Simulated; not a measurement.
# InSiH5Cl2: results and run times by method

InSiH5Cl2 has 9 atoms, and is taken here as neutral and with spin multiplicity 1. A run at the CCSD(T)/def2-TZVPP level (246 basis functions) finished in 1.8 min, on 8 threads of an Arm Neoverse V1. Every run below took under five minutes.

Neighbour distances: In–Cl 2.45 Å, Si–Cl 2.08 Å, Si–H 1.47 to 1.48 Å, H–H 0.75 Å. No bond of normal length joins InCl, H2 and SiH3Cl, which come within 2.84 Å. Single points, run with an electronic-structure code. Settings: core potential. Each run used 8 threads of an Arm Neoverse V1.

| Method | Basis | Energy (hartree) | Correlation energy (hartree) | HOMO–LUMO gap (eV) | Wall time | Notes |
| --- | --- | --- | --- | --- | --- | --- |
| LDA | def2-TZVPP (246 functions) | −1398.65121 | – | – | 1.0 s |  |
| PBE-D4 | def2-TZVPP (246 functions) | −1402.63990 | – | – | 1.5 s |  |
| B97M-V | def2-TZVPP (246 functions) | −1402.85872 | – | – | 7.5 s |  |
| r²SCAN-D4 | def2-TZVPP (246 functions) | −1403.14945 | – | – | 3.4 s |  |
| B3LYP-D4 | def2-TZVPP (246 functions) | −1403.31645 | – | – | 2.4 s |  |
| PBE0-D4 | def2-TZVPP (246 functions) | −1402.74277 | – | 5.49 | 2.6 s |  |
| ωB97M-V | def2-TZVPP (246 functions) | −1403.03115 | – | – | 6.5 s |  |
| B2PLYP | def2-TZVPP (246 functions) | −1402.57053 | – | – | 4.0 s | 19 frozen orbitals |
| MP2 | def2-QZVPP (442 functions) | −1401.28697 | −1.05850 | – | 12 s | 19 frozen orbitals |
| RPA@PBE | def2-TZVPP (246 functions) | −1401.47206 | −1.34102 | – | 3.9 s | 19 frozen orbitals |
| CCSD(T) | def2-TZVPP (246 functions) | −1401.09149 | −0.89936 | – | 1.8 min | 19 frozen orbitals |

On like hardware and at like settings, B2PLYP/def2-TZVPP took about 2.7 times as long as PBE-D4/def2-TZVPP, RPA@PBE/def2-TZVPP about 2.6 times and CCSD(T)/def2-TZVPP about 73 times. No ratio to PBE-D4/def2-TZVPP is drawn for MP2/def2-QZVPP, since the runs differ in settings.

The CCSD(T)/def2-TZVPP run was launched with `dft run in.yaml --threads 8 --pin off --events-out ev --progress --plain --max-ram 19148MiB`.

Times are wall-clock times, each measured once on a shared host, where other jobs can slow it. The times of the program are those of a development build of December 2026. Unless noted, its times include a search for a lower state from other starts. The results hold for the settings shown, and need not be converged.
